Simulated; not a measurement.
What PBE and PBE0 cost for TaO2Cl2

TaO2Cl2 has 5 atoms, and is taken here with a charge of −1 and with spin multiplicity 3, which need not be its ground state. A run at the PBE0-D4/def2-TZVPD level (215 basis functions) took 11 s, on 4 threads of an Arm Neoverse V2. Every run below took under a minute.

Neighbour distances: Ta–Cl 2.41 Å, Ta–O 1.77 Å. Single points, run with an electronic-structure code. Settings: def2-TZVPD (215 functions); unrestricted; no search from other starts; core potential. Each one ran with 4 threads of an Arm Neoverse V2.

Method     Energy (hartree)  Wall time  Notes
PBE-D4     −1127.70077       6.0 s      started from an earlier run
r²SCAN-D4  −1128.08659       12 s       started from an earlier run
PBE0-D4    −1127.70596       11 s

No ratio to PBE-D4 is drawn for r²SCAN-D4 or PBE0-D4, because of different settings or a start from an earlier run. The highest filled level lies above zero in at least one run, where the extra charge is then held only by the finite basis.

The PBE0-D4 run was launched with:
    dft run in.yaml --threads 4 --pin off --events-out ev --progress --plain --max-ram 3916MiB

Times are wall-clock times, each measured once on a host shared with other jobs, which makes it rough. The times of the program are those of a development build of December 2026. The results hold for the settings shown, and need not be converged.
